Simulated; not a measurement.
# What PBE and CCSD(T) cost for NbO2

NbO2 has 3 atoms, and is taken here with a charge of −1 and with spin multiplicity 1. A run at the CCSD(T)/def2-TZVPPD level (136 basis functions) took 7.5 s, on 4 threads of an Arm Neoverse V2, building on an earlier run. Every run below took under a minute.

Neighbour distances: Nb–O 1.92 Å, O–O 1.45 Å. Single points, run with an electronic-structure code. Settings: no search from other starts; core potential; started from an earlier run. Each one ran with 4 threads of an Arm Neoverse V2.
- PBE-D4 (def2-TZVPD, 120 functions; also forces): 0.95 s; energy −207.25364 hartree
- r²SCAN-D4 (def2-TZVPD, 120 functions): 1.8 s; energy −207.32129 hartree, HOMO–LUMO gap 0.30 eV
- BHLYP-D4 (def2-TZVPD, 120 functions): 2.2 s; energy −207.17594 hartree, HOMO–LUMO gap 3.62 eV
- PBE0-D4 (def2-TZVPD, 120 functions): 1.9 s; energy −207.19265 hartree, HOMO–LUMO gap 2.07 eV
- ωB97M-V (def2-TZVPD, 120 functions): 10 s; energy −207.24054 hartree, HOMO–LUMO gap 5.35 eV
- CCSD(T) (def2-TZVPPD, 136 functions; 2 frozen orbitals): 7.5 s; energy −206.96117 hartree, correlation energy −0.94380 hartree

No ratio to PBE-D4/def2-TZVPD is drawn for the higher levels, since the runs differ in settings. The highest filled level lies above zero in at least one run, where the extra charge is then held only by the finite basis. The T1 diagnostic reaches 0.046, so coupled cluster is less dependable here than usual.

The CCSD(T)/def2-TZVPPD run was launched with `dft run in.yaml --threads 4 --pin off --events-out ev --progress --plain --max-ram 3916MiB`.

Times are wall-clock times, each measured once on a shared host, where other jobs can slow it. The times of the program are those of a development build of December 2026. The results hold for the settings shown, and need not be converged.
